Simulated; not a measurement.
# C5H8Cl2 at 2 levels of theory: results, times and hardware

C5H8Cl2 (SMILES ClCC1CCC1Cl) has 15 atoms, and is taken here as neutral and with spin multiplicity 1. A run at the r²SCAN-D4/def2-SVP level (146 basis functions) finished in 2.5 s, on 4 threads of an Arm Neoverse V1. Every run below took under ten seconds.

Neighbour distances: C–Cl 1.77 to 1.79 Å, C–C 1.52 to 1.54 Å, C–H 1.09 Å. Single points, run with an electronic-structure code. Each run used 4 threads of an Arm Neoverse V1.
- r²SCAN-D4 (def2-SVP, 146 functions; no search from other starts): 2.5 s; energy −1115.12083 hartree
- HF (STO-3G, 51 functions): 0.22 s; energy −1100.85794 hartree

No cost ratio is given, since the runs differ in settings.

The r²SCAN-D4/def2-SVP run was launched with `dft run input.yaml --threads 4 --pin off --max-ram 7830MiB --events-out events.jsonl --progress --plain --runs-dir runs`.

Each time is the wall time of a single run on a host shared with other jobs, which makes it rough. The program was a development build of December 2026, and later builds may differ in speed. Unless noted, its times include a search for a lower state from other starts. Results belong to these settings; their convergence is not shown here.
